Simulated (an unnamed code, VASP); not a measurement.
# TiIn: results and run times by method

The system is a crystal of composition TiIn. A relaxation of cell and atoms at the B3LYP level (2 atoms, 5×5×3 k mesh) finished in 41 s in the unnamed code, on one NVIDIA H100 GPU and 2 threads of an AMD EPYC 7R13 (Zen 3).

Starting cell: 2 atoms, space group P4/mmm, edges of 2.983, 2.983 and 4.267 Å, angles of 90°, 18.98 Å³ per atom. Relaxations of cell and atoms, computed with the unnamed code. Settings: no spin polarisation.

| Method | Basis | k mesh | Relaxed volume (Å³/atom) | Gap (eV) | Wall time | Hardware |
| --- | --- | --- | --- | --- | --- | --- |
| PBE | PAW, 420 eV | 9×9×6 | 19.27 | none | 12 s | 2 threads, Intel Xeon at 2.5 GHz (Skylake/Cascade Lake) |
| r²SCAN | PAW, 500 eV | 18×18×14 | 18.93 | none | 2.3 min | 1 thread, Arm Neoverse V1 |
| B3LYP | PAW, 420 eV | 5×5×3 | 19.61 | none | 41 s | 1 × NVIDIA H100 + 2 threads, AMD EPYC 7R13 (Zen 3) |
| HSE06 | PAW, 420 eV | 5×5×3 | 18.99 | none | 38 s | 1 × NVIDIA H100 + 2 threads, AMD EPYC 7R13 (Zen 3) |
| PBE0 | PAW, 420 eV | 5×5×3 | 18.83 | none | 37 s | 1 × NVIDIA H100 + 2 threads, AMD EPYC 7R13 (Zen 3) |

No ratio to PBE is drawn for the higher levels, since the runs differ in hardware and settings.

The cell is the same as at the start above. Single points with forces and stress, computed with VASP 6.6.1. Settings: no spin polarisation.

| Method | Basis | k mesh | Gap (eV) | Pressure (GPa) | Hardware | Notes |
| --- | --- | --- | --- | --- | --- | --- |
| PBE | PAW (In_d, Ti_sv), 520 eV | 9×9×6 | none | 1.6 | 1 MPI rank, AMD EPYC 9R45 (Zen 5) |  |
| r²SCAN | PAW (In_d, Ti_sv), 520 eV | 6×6×4 | none | 0.3 | 1 MPI rank, Intel Xeon Platinum 8488C (Sapphire Rapids) | also fields on a grid |
| PBE0 | PAW (In_d, Ti_sv), 400 eV | 5×5×3 | none | −1.5 | 1 MPI rank, AMD EPYC 7R13 (Zen 3) | also fields on a grid |

Each step of the PBE0 (VASP) run was launched with `mpirun -np 1 vasp_std > vasp.out`.

Times are wall-clock times, each measured once on a shared host, where other jobs can slow it. Other jobs may have used the GPU too. The unnamed code was a development build of December 2026, and later builds may differ in speed. The 5×5×3 mesh is coarse, and a denser one would cost more. Results belong to these settings; their convergence is not shown here.
